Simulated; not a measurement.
# The cost of calculations on C11H10

C11H10 (SMILES Cc1ccc2ccccc2c1) has 21 atoms, and is taken here as neutral and with spin multiplicity 3, which need not be its ground state. A run at the B3LYP-D4/def2-TZVP level (401 basis functions) took 67 s, on 4 threads of an Intel Xeon Platinum 8259CL (Cascade Lake). Every run below took under five minutes.

Neighbour distances: C–C 1.37 to 1.50 Å, C–H 1.08 to 1.09 Å. Single point with forces, run with an electronic-structure code. Settings: def2-TZVP (401 functions); unrestricted. B3LYP-D4 took 67 s on 4 threads of an Intel Xeon Platinum 8259CL (Cascade Lake). Result: energy −425.28829 hartree, dipole 0.63 D.

Another geometry was used too. Neighbour distances: C–C 1.16 to 1.55 Å, C–H 1.01 to 1.31 Å. No bond of normal length joins C11H9 and H, which come within 1.39 Å. The geometry need not be a minimum. Single point, computed with an electronic-structure code. Settings: 6-31G* (174 functions); unrestricted; no search from other starts. BLYP-D3(BJ) took 4.4 s on 5 threads of an AMD EPYC 7R13 (Zen 3). Result: energy −424.58462 hartree.

The B3LYP-D4/def2-TZVP run was launched with `dft run input.yaml --threads 4 --pin off --max-ram 11264MiB --backend cpu --events-out ev --progress --plain --runs-dir out`.

Each time is the wall time of a single run on a shared host, where other jobs can slow it. The program was a development build of December 2026, and later builds may differ in speed. Unless noted, its times include a search for a lower state from other starts. The results hold for the settings shown, and need not be converged.
